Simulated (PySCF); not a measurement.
# How long does PBE0 take for C6H4BrFO?

C6H4BrFO (SMILES C#CC(=C)OC=C(F)Br) has 13 atoms, and is taken here as neutral and with spin multiplicity 1. A TDDFT calculation at the PBE0/def2-SVPD level (239 basis functions) finished in 61 s in PySCF, on 1 thread of an Arm Neoverse V1. Every run below took under five minutes.

Neighbour distances include: C–Br 1.86 Å, C–F 1.32 Å, C–O 1.35 to 1.37 Å, C–C 1.21 to 1.43 Å. TDDFT calculation with polarisability, computed with PySCF 2.14.0 (with in-house routines). Settings: def2-SVPD (239 functions); density fitting; continuum solvent, water. CAM-B3LYP (6 singlets) took 2.3 min on 1 thread of an AMD EPYC 7R43 (Zen 3). Result: lowest singlet excitation 5.16 eV, HOMO–LUMO gap 7.72 eV.

Another geometry was used too. Neighbour distances include: C–Br 1.88 Å, C–F 1.34 Å, C–O 1.34 to 1.38 Å, C–C 1.20 to 1.42 Å. TDDFT calculation with polarisability and fields on a grid, run with PySCF 2.14.0 (with in-house routines). Settings: def2-SVPD (239 functions); density fitting. PBE0 (6 singlets and 2 triplets) took 61 s on 1 thread of an Arm Neoverse V1. Result: lowest singlet excitation 4.62 eV, HOMO–LUMO gap 5.29 eV.

Each time is the wall time of a single run on a shared host, where other jobs can slow it. Results belong to these settings; their convergence is not shown here.
